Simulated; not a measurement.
# What HF and r²SCAN cost for SnSi2H2F

SnSi2H2F has 6 atoms, and is taken here with a charge of +1 and with spin multiplicity 1. A run at the r²SCAN-D4/def2-SVP level (86 basis functions) finished in 7.5 s, on 1 thread of an AMD EPYC (Zen 3). Every run below took under ten seconds.

Neighbour distances: Sn–Si 2.67 Å, Sn–F 2.08 Å, Si–Si 2.24 Å. No bond of normal length joins SnSi2F, H and H, which come within 0.84 Å. Single points, computed with an electronic-structure code. Each one ran with 1 thread of an AMD EPYC (Zen 3).
- r²SCAN-D4 (def2-SVP, 86 functions; no search from other starts; core potential): 7.5 s; energy −893.66194 hartree, HOMO–LUMO gap 0.32 eV
- HF (STO-3G, 52 functions): 7.8 s; energy −6633.31402 hartree

No cost ratio is given, since the runs differ in settings.

The r²SCAN-D4/def2-SVP run was launched with `dft run input.yaml --threads 1 --pin off --max-ram 2610MiB --events-out events.jsonl --progress --plain --runs-dir runs`.

Each time is the wall time of a single run on a shared host, where other jobs can slow it. The times of the program are those of a development build of December 2026. Unless noted, its times include a search for a lower state from other starts. The results hold for the settings shown, and need not be converged.
